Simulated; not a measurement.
# CH5FN2Si: results and run times by method

CH5FN2Si (SMILES N[Si]1(F)CN1) has 10 atoms, and is taken here as neutral and with spin multiplicity 1. A run at the CCSD(T)/def2-TZVPP level (236 basis functions) took 30 s, on 4 threads of an Intel Xeon 6975P-C (Granite Rapids). Every run below took under a minute.

Neighbour distances include: Si–F 1.59 Å, Si–N 1.66 to 1.68 Å, Si–C 1.82 Å, C–N 1.52 Å. Single points, run with an electronic-structure code. Hardware for each run: 4 threads of an Intel Xeon 6975P-C (Granite Rapids).

| Method | Basis | Energy (hartree) | Correlation energy (hartree) | HOMO–LUMO gap (eV) | Dipole (D) | Wall time | Notes |
| --- | --- | --- | --- | --- | --- | --- | --- |
| LDA | def2-TZVPP (236 functions) | −537.09488 | – | 5.25 | – | 0.75 s |  |
| revPBE-D4 | def2-TZVPP (236 functions) | −540.02660 | – | 5.26 | – | 0.85 s |  |
| B97M-V | def2-TZVPP (236 functions) | −540.02421 | – | 5.82 | – | 2.9 s |  |
| r²SCAN-D4 | def2-TZVPP (236 functions) | −540.00262 | – | 6.11 | 1.35 | 1.8 s | also forces |
| HSE06-D4 | def2-TZVPP (236 functions) | −539.74614 | – | 6.72 | – | 1.6 s |  |
| PBE0-D4 | def2-TZVPP (236 functions) | −539.76497 | – | 7.50 | – | 1.2 s |  |
| r²SCAN0-D4 | def2-TZVPP (236 functions) | −539.96750 | – | 8.08 | – | 1.9 s |  |
| B2PLYP | def2-TZVPP (236 functions) | −539.85835 | – | – | – | 2.2 s | 9 frozen orbitals |
| MP2 | x2c-TZVPPall (236 functions) | −539.95703 | −0.95134 | – | – | 4.0 s | 9 frozen orbitals; also forces |
| RPA@PBE | def2-TZVPP (236 functions) | −539.68423 | −1.49545 | – | – | 2.7 s | 9 frozen orbitals |
| CCSD(T) | def2-TZVPP (236 functions) | −539.25840 | −1.01289 | – | – | 30 s | 9 frozen orbitals |

On like hardware and at like settings, B2PLYP/def2-TZVPP took about 0.77 times as long as B97M-V/def2-TZVPP, RPA@PBE/def2-TZVPP about as long and CCSD(T)/def2-TZVPP about 10 times. A ratio under one can come from fewer iterations or a quieter host. No ratio to B97M-V/def2-TZVPP is drawn for MP2/x2c-TZVPPall, since the runs differ in settings.

The CCSD(T)/def2-TZVPP run was launched with `dft run in.yaml --threads 4 --pin off --events-out ev --progress --plain --max-ram 10444MiB`.

Each time is the wall time of a single run on a host shared with other jobs, which makes it rough. The program was a development build of December 2026, and later builds may differ in speed. Unless noted, its times include a search for a lower state from other starts. Results belong to these settings; their convergence is not shown here.
